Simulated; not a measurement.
What PBE and r²SCAN cost for Ca3BeF8

The system is a crystal of composition Ca3BeF8. A relaxation of cell and atoms at the r²SCAN level (12 atoms, 6×6×6 k mesh) needed 3.2 min, on 2 threads of an AMD EPYC (Zen 3).

Starting cell: 12 atoms, space group Pm-3m, edges of 5.210 Å, angles of 90°, 11.79 Å³ per atom. Relaxation of cell and atoms, computed with an electronic-structure code. Settings: plane waves to 500 eV with PAW; a 6×6×6 k mesh; no spin polarisation. r²SCAN took 3.2 min on 2 threads of an AMD EPYC (Zen 3). Result: relaxed volume 11.96 Å³/atom, gap 6.26 eV.

Starting cell: 12 atoms, space group Pm-3m, edges of 5.276 Å, angles of 90°, 12.24 Å³ per atom. Relaxation of cell and atoms, run with an electronic-structure code. Settings: plane waves to 420 eV with PAW; a 6×6×6 k mesh; no spin polarisation. PBE took 14 s on 2 threads of an Intel Xeon 6975P-C (Granite Rapids). Result: relaxed volume 12.39 Å³/atom, gap 5.44 eV.

The r²SCAN run was launched with:
    dft run input.yaml --threads 2 --pin off --max-ram 5120MiB --backend cpu --events-out ev --progress --plain --runs-dir out

Each time is the wall time of a single run on a host shared with other jobs, which makes it rough. The program was a development build of December 2026, and later builds may differ in speed. Gaps are read on the k mesh, which can miss the band edges. Results belong to these settings; their convergence is not shown here.
